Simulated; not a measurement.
# How long does PBE0 take for CH5GeN?

CH5GeN (SMILES [CH3][Ge-]=[NH2+]) has 8 atoms, and is taken here as neutral and with spin multiplicity 3, which need not be its ground state. A run at the PBE0/def2-TZVPD level (173 basis functions) took 11 s, on 2 threads of an Intel Xeon at 2.5 GHz (Skylake/Cascade Lake). Every run below took under a minute.

Neighbour distances: Ge–N 1.83 Å, Ge–C 2.02 Å, N–H 1.01 Å, C–H 1.09 to 1.10 Å. Single point, computed with an electronic-structure code. Settings: def2-TZVPD (173 functions); unrestricted. PBE0 took 11 s on 2 threads of an Intel Xeon at 2.5 GHz (Skylake/Cascade Lake). Result: energy −2172.44314 hartree.

Another geometry was used too. Neighbour distances: Ge–N 1.81 Å, Ge–C 2.04 Å, N–H 1.01 Å, C–H 1.09 Å. Single point, computed with an electronic-structure code. Settings: def2-SVP (85 functions); unrestricted; no search from other starts. r²SCAN-D4 took 5.1 s on 2 threads of an Intel Xeon at 2.5 GHz (Skylake/Cascade Lake). Result: energy −2172.37902 hartree.

The PBE0/def2-TZVPD run was launched with `dft run input.yaml --threads 2 --pin off --max-ram 4350MiB --events-out events.jsonl --progress --plain --runs-dir runs`.

Each time is the wall time of a single run on a host shared with other jobs, which makes it rough. The program was a development build of December 2026, and later builds may differ in speed. Unless noted, its times include a search for a lower state from other starts. The results hold for the settings shown, and need not be converged.
